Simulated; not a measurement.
# How long does PBE0 take for C6H17InO?

C6H17InO has 25 atoms, and is taken here as neutral and with spin multiplicity 3, which need not be its ground state. A run at the PBE0-D4/def2-TZVP level (369 basis functions) took 71 s, on 4 threads of an Intel Xeon 6975P-C (Granite Rapids). Every run below took under five minutes.

Neighbour distances include: In–O 2.48 Å, In–C 2.21 to 2.23 Å, C–C 1.53 Å, O–H 0.98 Å. Single points, computed with an electronic-structure code. Settings: def2-TZVP (369 functions); unrestricted; no search from other starts; core potential. Each one ran with 4 threads of an Intel Xeon 6975P-C (Granite Rapids).
- PBE-D4 (started from an earlier run): 9.5 s; energy −503.77006 hartree
- r²SCAN-D4 (started from an earlier run): 27 s; energy −504.05722 hartree
- PBE0-D4: 71 s; energy −503.79846 hartree

No ratio to PBE-D4 is drawn for r²SCAN-D4 or PBE0-D4, because of different settings or a start from an earlier run.

The PBE0-D4 run was launched with `dft run in.yaml --threads 4 --pin off --events-out ev --progress --plain --max-ram 6963MiB`.

Each time is the wall time of a single run on a host shared with other jobs, which makes it rough. The times of the program are those of a development build of December 2026. Results belong to these settings; their convergence is not shown here.
